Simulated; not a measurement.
Timings for C2H5N: HF and r²SCAN

C2H5N (SMILES [CH]=[NH+]C) has 8 atoms, and is taken here with a charge of +1 and with spin multiplicity 2. A run at the r²SCAN-D4/def2-SVP level (67 basis functions) finished in 4.8 s, on 1 thread of an Intel Xeon at 2.5 GHz (Skylake/Cascade Lake). Every run below took under ten seconds.

Neighbour distances: C–N 1.23 to 1.45 Å, N–H 1.03 Å, C–H 1.07 to 1.09 Å. Single points, run with an electronic-structure code. Settings: unrestricted. Each one ran with 1 thread of an Intel Xeon at 2.5 GHz (Skylake/Cascade Lake).

Method     Basis                    Energy (hartree)  Wall time  Notes
r²SCAN-D4  def2-SVP (67 functions)  −133.41794        4.8 s      no search from other starts
HF         STO-3G (20 functions)    −131.16851        0.57 s

No cost ratio is given, since the runs differ in settings. ⟨S²⟩ of the unrestricted determinant reaches 0.90, against 0.75 for a pure spin state.

The r²SCAN-D4/def2-SVP run was launched with:
    dft run input.yaml --threads 1 --pin off --max-ram 2610MiB --events-out events.jsonl --progress --plain --runs-dir runs

Each time is the wall time of a single run on a host shared with other jobs, which makes it rough. The program was a development build of December 2026, and later builds may differ in speed. Unless noted, its times include a search for a lower state from other starts. Results belong to these settings; their convergence is not shown here.
